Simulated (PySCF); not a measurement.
# Timings for C5H8BF3: B97-D, PBE0 and more

C5H8BF3 (SMILES C=C(CB(F)F)C(C)F) has 17 atoms, and is taken here as neutral and with spin multiplicity 1. An NMR calculation at the PBE0/pcSseg-1 level (193 basis functions) finished in 31 s in PySCF, on 1 thread of an Intel Xeon at 2.8 GHz.

Neighbour distances include: C–F 1.40 Å, B–F 1.32 Å, C–C 1.32 to 1.52 Å, B–C 1.59 Å. NMR calculations, run with PySCF 2.14.0 (with in-house routines). Settings: pcSseg-1 (193 functions); density fitting.
- B97-D (also field gradients): 48 s on 1 thread of an Intel Xeon at 2.8 GHz; mean C shielding 100.2 ppm, mean H shielding 28.88 ppm, HOMO–LUMO gap 5.43 eV
- PBE0 (also field gradients): 31 s on 1 thread of an Intel Xeon at 2.8 GHz; mean C shielding 103.7 ppm, mean H shielding 28.72 ppm, HOMO–LUMO gap 7.56 eV
- ωB97X: 41 s on 1 thread of an Intel Xeon Platinum 8488C (Sapphire Rapids); mean C shielding 106.6 ppm, mean H shielding 28.83 ppm, HOMO–LUMO gap 12.17 eV

No ratio to B97-D is drawn for PBE0 or ωB97X, since the runs differ in hardware or settings.

Each time is the wall time of a single run on a shared host, where other jobs can slow it. The results hold for the settings shown, and need not be converged.
